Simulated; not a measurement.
# How long does CAM-B3LYP take for C2H7AlSe?

C2H7AlSe has 11 atoms, and is taken here with a charge of +1 and with spin multiplicity 2. A run at the CAM-B3LYP/6-31G* level (92 basis functions) needed 9.0 s, on 4 threads of an Arm Neoverse V1. Every run below took under ten seconds.

Neighbour distances include: Al–Se 2.55 Å, C–Se 2.12 Å, Al–C 1.97 Å, Al–H 1.54 Å. The geometry need not be a minimum. Single point, run with an electronic-structure code. Settings: 6-31G* (92 functions); unrestricted. CAM-B3LYP took 9.0 s on 4 threads of an Arm Neoverse V1. Result: energy −2723.81368 hartree.

Another geometry was used too. Neighbour distances include: Al–Se 2.64 Å, C–Se 1.95 Å, Al–C 1.73 Å, Al–H 1.53 Å. No bond of normal length joins C2H5AlSe, H and H, which come within 1.36 Å. The geometry need not be a minimum. Single point with forces, run with an electronic-structure code. Settings: def2-SVPD (161 functions); restricted open-shell. LDA took 3.8 s on 4 threads of an Arm Neoverse V1. Result: energy −2718.24539 hartree.

The CAM-B3LYP/6-31G* run was launched with `dft run in.yaml --threads 4 --pin off --events-out ev --progress --plain --max-ram 10444MiB`.

Times are wall-clock times, each measured once on a host shared with other jobs, which makes it rough. The program was a development build of December 2026, and later builds may differ in speed. Unless noted, its times include a search for a lower state from other starts. The results hold for the settings shown, and need not be converged.
